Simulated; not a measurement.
# C2H4OS: results and run times by method

C2H4OS has 8 atoms, and is taken here as neutral and with spin multiplicity 1. A run at the CCSD(T)/def2-TZVPP level (191 basis functions) finished in 71 s, on 2 threads of an Arm Neoverse V1. Every run below took under five minutes.

Neighbour distances include: C–O 1.30 Å, C–C 1.20 Å, S–H 1.34 Å, O–H 0.96 Å. No bond of normal length joins C2H2O and H2S, which come within 2.84 Å. Single points, run with an electronic-structure code. Settings: def2-TZVPP (191 functions). Hardware for each run: 2 threads of an Arm Neoverse V1.
- PBE-D4: 1.8 s; energy −551.66290 hartree
- r²SCAN-D4: 3.7 s; energy −551.89756 hartree
- B3LYP-D4: 2.8 s; energy −552.04461 hartree
- PBE0-D4: 2.6 s; energy −551.69743 hartree, HOMO–LUMO gap 7.64 eV
- ωB97M-V: 8.6 s; energy −551.93166 hartree
- CCSD(T) (8 frozen orbitals): 71 s; energy −551.24160 hartree, correlation energy −0.79875 hartree

At the same numerical settings on the same kind of machine, r²SCAN-D4 took about 2.0 times as long as PBE-D4, ωB97M-V about 4.7 times and CCSD(T) about 39 times.

The CCSD(T) run was launched with `dft run in.yaml --threads 2 --pin off --events-out ev --progress --plain --max-ram 4352MiB`.

Each time is the wall time of a single run on a host shared with other jobs, which makes it rough. The program was a development build of December 2026, and later builds may differ in speed. Unless noted, its times include a search for a lower state from other starts. The results hold for the settings shown, and need not be converged.
